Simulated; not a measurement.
# Timings for C4H7BrO2: HF and r²SCAN

C4H7BrO2 (SMILES COCCC(=O)Br) has 14 atoms, and is taken here as neutral and with spin multiplicity 1. A run at the r²SCAN-D4/def2-SVP level (151 basis functions) needed 2.3 s, on 4 threads of an Arm Neoverse V1.

Neighbour distances: C–Br 1.98 Å, C–O 1.18 to 1.41 Å, C–C 1.48 to 1.53 Å, C–H 1.09 to 1.10 Å. Single points, computed with an electronic-structure code. Each run used 4 threads of an Arm Neoverse V1.
- r²SCAN-D4 (def2-SVP, 151 functions; no search from other starts): 2.3 s; energy −2880.51538 hartree
- HF (STO-3G, 55 functions): 0.24 s; energy −2846.03698 hartree

No ratio is drawn from the two times, since the runs differ in settings.

The r²SCAN-D4/def2-SVP run was launched with `dft run input.yaml --threads 4 --pin off --max-ram 7830MiB --events-out events.jsonl --progress --plain --runs-dir runs`.

Each time is the wall time of a single run on a shared host, where other jobs can slow it. The program was a development build of December 2026, and later builds may differ in speed. Unless noted, its times include a search for a lower state from other starts. The results hold for the settings shown, and need not be converged.
